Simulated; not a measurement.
# The cost of calculations on C3H12HfSSi

C3H12HfSSi has 18 atoms, and is taken here as neutral and with spin multiplicity 1. A run at the CCSD(T)/def2-SVP level (170 basis functions) took 65 s, on 4 threads of an Arm Neoverse V2, building on an earlier run. Every run below took under five minutes.

Neighbour distances include: Hf–S 2.48 Å, Hf–Si 3.33 Å, Hf–C 2.21 to 2.22 Å, Si–S 2.15 Å. Single points, run with an electronic-structure code. Settings: no search from other starts; core potential; started from an earlier run. Each run used 4 threads of an Arm Neoverse V2.

| Method | Basis | Energy (hartree) | Correlation energy (hartree) | HOMO–LUMO gap (eV) | Dipole (D) | Wall time | Notes |
| --- | --- | --- | --- | --- | --- | --- | --- |
| LDA | def2-TZVP (279 functions) | −853.54286 | – | 3.95 | – | 2.4 s |  |
| PBE-D4 | def2-TZVP (279 functions) | −856.91018 | – | 4.09 | – | 4.0 s |  |
| r²SCAN-D4 | def2-TZVP (279 functions) | −857.28016 | – | 4.64 | – | 8.5 s |  |
| HF | def2-TZVP (279 functions) | −854.67269 | – | 12.28 | – | 3.7 s |  |
| CAM-B3LYP-D4 | def2-TZVP (279 functions) | −857.28683 | – | 8.68 | – | 7.5 s |  |
| PBE0-D4 | def2-TZVP (279 functions) | −856.96533 | – | 6.25 | 1.06 | 10 s | also forces |
| MP2 | def2-TZVP (279 functions) | −855.78338 | −1.11069 | – | – | 5.5 s | 13 frozen orbitals |
| RPA@PBE | def2-TZVP (279 functions) | −856.45999 | −1.87204 | – | – | 12 s | 13 frozen orbitals |
| CCSD(T) | def2-SVP (170 functions) | −855.30107 | −1.01790 | – | – | 65 s | 13 frozen orbitals |

No ratio to PBE-D4/def2-TZVP is drawn for the higher levels, because of different settings or a start from an earlier run.

The CCSD(T)/def2-SVP run was launched with `dft run in.yaml --threads 4 --pin off --events-out ev --progress --plain --max-ram 4787MiB`.

Each time is the wall time of a single run on a host shared with other jobs, which makes it rough. The times of the program are those of a development build of December 2026. The results hold for the settings shown, and need not be converged.
